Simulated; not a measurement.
# Timings for C5H5Cl4Nb: PBE, HSE06 and more

C5H5Cl4Nb has 15 atoms, and is taken here with a charge of +1 and with spin multiplicity 2. A run at the HSE06-D4/def2-TZVP level (373 basis functions) finished in 33 s, on 4 threads of an Intel Xeon 6975P-C (Granite Rapids), building on an earlier run. Every run below took under a minute.

Neighbour distances: Nb–Cl 2.37 Å, Nb–C 2.43 to 2.44 Å, C–C 1.43 Å, C–H 1.10 Å. Single points, run with an electronic-structure code. Settings: def2-TZVP (373 functions); unrestricted; no search from other starts; core potential. Each run used 4 threads of an Intel Xeon 6975P-C (Granite Rapids).

| Method | Energy (hartree) | Wall time | Notes |
| --- | --- | --- | --- |
| PBE-D4 | −2090.41321 | 23 s | started from an earlier run |
| HSE06-D4 | −2090.47052 | 33 s | started from an earlier run |
| PBE0-D4 | −2090.51236 | 47 s |  |

No ratio to PBE-D4 is drawn for HSE06-D4 or PBE0-D4, because of different settings or a start from an earlier run.

The HSE06-D4 run was launched with `dft run in.yaml --threads 4 --pin off --events-out ev --progress --plain --max-ram 6963MiB`.

Each time is the wall time of a single run on a shared host, where other jobs can slow it. The program was a development build of December 2026, and later builds may differ in speed. The results hold for the settings shown, and need not be converged.
